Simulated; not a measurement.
# Timings for C4H5ClS: HF and r²SCAN

C4H5ClS (SMILES C=CC=C(S)Cl) has 11 atoms, and is taken here as neutral and with spin multiplicity 1. A run at the r²SCAN-D4/def2-SVP level (117 basis functions) needed 3.3 s, on 2 threads of an Intel Xeon Platinum 8259CL (Cascade Lake). Every run below took under ten seconds.

Neighbour distances include: C–Cl 1.73 Å, C–S 1.76 Å, C–C 1.33 to 1.44 Å, S–H 1.33 Å. Single points, computed with an electronic-structure code. Hardware for each run: 2 threads of an Intel Xeon Platinum 8259CL (Cascade Lake).
- r²SCAN-D4 (def2-SVP, 117 functions; no search from other starts): 3.3 s; energy −1013.24623 hartree, HOMO–LUMO gap 3.64 eV
- HF (STO-3G, 43 functions): 0.51 s; energy −1000.19673 hartree

No cost ratio is given, since the runs differ in settings.

The r²SCAN-D4/def2-SVP run was launched with `dft run input.yaml --threads 2 --pin off --max-ram 5220MiB --events-out events.jsonl --progress --plain --runs-dir runs`.

Each time is the wall time of a single run on a shared host, where other jobs can slow it. The program was a development build of December 2026, and later builds may differ in speed. Unless noted, its times include a search for a lower state from other starts. The results hold for the settings shown, and need not be converged.
